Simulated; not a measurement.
Timings for C2H4FNO: LDA, CCSD(T) and more

C2H4FNO (SMILES OC=NCF) has 9 atoms, and is taken here as neutral and with spin multiplicity 1. A run at the CCSD(T)/def2-TZVPP level (211 basis functions) needed 2.3 min, on 2 threads of an Arm Neoverse V1. Every run below took under five minutes.

Neighbour distances include: C–F 1.39 Å, C–O 1.34 Å, C–N 1.26 to 1.41 Å, O–H 0.97 Å. Single points, run with an electronic-structure code. Each run used 2 threads of an Arm Neoverse V1.

Method     Basis                       Energy (hartree)  Correlation energy (hartree)  HOMO–LUMO gap (eV)  Dipole (D)  Wall time  Notes
LDA        def2-TZVPP (211 functions)  −306.22724        –                             5.65                –           1.4 s
BLYP-D4    def2-TZVPP (211 functions)  −308.50378        –                             5.72                –           2.3 s
B97M-V     def2-TZVPP (211 functions)  −308.48710        –                             6.37                –           11 s
r²SCAN-D4  def2-TZVPP (211 functions)  −308.40388        –                             6.23                1.10        5.5 s      also forces
HSE06-D4   def2-TZVPP (211 functions)  −308.21527        –                             7.39                –           3.3 s
PBE0-D4    def2-TZVPP (211 functions)  −308.22988        –                             8.18                –           3.2 s
ωB97X-V    def2-TZVPP (211 functions)  −308.45624        –                             12.90               –           9.0 s
B2PLYP     def2-TZVPP (211 functions)  −308.34452        –                             –                   –           6.0 s      5 frozen orbitals
MP2        def2-QZVPP (405 functions)  −308.03704        −1.08990                      –                   –           23 s       5 frozen orbitals
RPA@PBE    def2-TZVPP (211 functions)  −308.44196        −1.56913                      –                   –           6.0 s      5 frozen orbitals
CCSD(T)    def2-TZVPP (211 functions)  −308.00319        −1.06981                      –                   –           2.3 min    5 frozen orbitals

With matching settings and hardware, B2PLYP/def2-TZVPP took about 4.3 times as long as LDA/def2-TZVPP, RPA@PBE/def2-TZVPP about 4.3 times and CCSD(T)/def2-TZVPP about 99 times. No ratio to LDA/def2-TZVPP is drawn for r²SCAN-D4/def2-TZVPP or MP2/def2-QZVPP, since the runs differ in settings.

The CCSD(T)/def2-TZVPP run was launched with:
    dft run in.yaml --threads 2 --pin off --events-out ev --progress --plain --max-ram 4352MiB

Times are wall-clock times, each measured once on a host shared with other jobs, which makes it rough. The program was a development build of December 2026, and later builds may differ in speed. Unless noted, its times include a search for a lower state from other starts. Results belong to these settings; their convergence is not shown here.
